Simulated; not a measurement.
# What r²SCAN and CCSD(T) cost for CH3AlFGe

CH3AlFGe (SMILES [F][AlH-]1[CH2][Ge]1) has 7 atoms, and is taken here with a charge of −1 and with spin multiplicity 1. A run at the CCSD(T)/def2-SVPD level (129 basis functions) needed 22 s, on 2 threads of an AMD EPYC 7R43 (Zen 3).

Neighbour distances include: Al–Ge 2.42 Å, Ge–C 1.91 Å, Al–F 1.74 Å, Al–C 2.20 Å. Single points, computed with an electronic-structure code. Hardware for each run: 2 threads of an AMD EPYC 7R43 (Zen 3).
- MP2 (def2-TZVPPD, 230 functions; 16 frozen orbitals): 9.0 s; energy −2457.22376 hartree, correlation energy −0.77285 hartree
- CCSD(T) (def2-SVPD, 129 functions; 16 frozen orbitals): 22 s; energy −2456.64225 hartree, correlation energy −0.70121 hartree

No ratio is drawn from the two times, since the runs differ in settings.

Another geometry was used too. Neighbour distances include: Al–Ge 2.39 Å, Ge–C 1.97 Å, Al–F 1.72 Å, Al–C 2.11 Å. Single point, computed with an electronic-structure code. Settings: def2-SVPD (129 functions); no search from other starts. r²SCAN-D4 took 3.3 s on 2 threads of an AMD EPYC 7R43 (Zen 3). Result: energy −2458.73276 hartree.

The CCSD(T)/def2-SVPD run was launched with `dft run input.yaml --threads 2 --pin off --max-ram 4350MiB --events-out events.jsonl --progress --plain --runs-dir runs`.

Times are wall-clock times, each measured once on a shared host, where other jobs can slow it. The program was a development build of December 2026, and later builds may differ in speed. Unless noted, its times include a search for a lower state from other starts. Results belong to these settings; their convergence is not shown here.
